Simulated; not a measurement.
# WH4O2Cl2 at 2 levels of theory: results, times and hardware

WH4O2Cl2 has 9 atoms, and is taken here as neutral and with spin multiplicity 1. A geometry optimisation at the PBE0-D4/def2-SVP level (116 basis functions) finished in 83 s, on 2 threads of an Arm Neoverse V2. Every run below took under five minutes.

Neighbour distances at the start: W–Cl 2.39 Å, W–O 1.94 Å, W–H 1.72 Å, O–H 1.01 Å. Geometry optimisation, computed with an electronic-structure code. Settings: def2-SVP (116 functions); core potential. PBE0-D4 took 83 s on 2 threads of an Arm Neoverse V2. Result: energy −1139.56926 hartree, dipole 3.27 D.

Neighbour distances at the start: W–Cl 2.31 to 2.38 Å, W–O 1.87 to 1.94 Å, W–H 1.67 to 1.70 Å, O–H 0.97 Å. Geometry optimisation, computed with an electronic-structure code. Settings: def2-SVP (116 functions); core potential. B3LYP-D4 took 18 s on 2 threads of an Intel Xeon Platinum 8375C (Ice Lake). Result: energy −1140.10970 hartree, dipole 3.55 D.

The PBE0-D4 run was launched with `dft run input.yaml --threads 2 --pin off --max-ram 3072MiB --backend cpu --events-out ev --progress --plain --runs-dir out`.

Times are wall-clock times, each measured once on a shared host, where other jobs can slow it. The times of the program are those of a development build of December 2026. Unless noted, its times include a search for a lower state from other starts. Results belong to these settings; their convergence is not shown here.
